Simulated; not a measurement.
# The cost of calculations on CHGaSi2

CHGaSi2 (SMILES [CH]1=[Si]=[Si-][Ga+]1) has 5 atoms, and is taken here as neutral and with spin multiplicity 1. A run at the r²SCAN-D4/def2-SVP level (87 basis functions) took 0.74 s, on 2 threads of an Intel Xeon 6975P-C (Granite Rapids).

Neighbour distances include: Ga–Si 2.58 Å, Ga–C 2.04 Å, Si–Si 2.31 Å, Si–C 1.79 Å. Single points, run with an electronic-structure code. Each run used 2 threads of an Intel Xeon 6975P-C (Granite Rapids).

| Method | Basis | Energy (hartree) | HOMO–LUMO gap (eV) | Wall time | Notes |
| --- | --- | --- | --- | --- | --- |
| r²SCAN-D4 | def2-SVP (87 functions) | −2541.89176 | 1.06 | 0.74 s | no search from other starts |
| HF | STO-3G (42 functions) | −2509.84790 | – | 0.60 s |  |

No cost ratio is given, since the runs differ in settings.

The r²SCAN-D4/def2-SVP run was launched with `dft run input.yaml --threads 2 --pin off --max-ram 4350MiB --events-out events.jsonl --progress --plain --runs-dir runs`.

Each time is the wall time of a single run on a shared host, where other jobs can slow it. The program was a development build of December 2026, and later builds may differ in speed. Unless noted, its times include a search for a lower state from other starts. The results hold for the settings shown, and need not be converged.
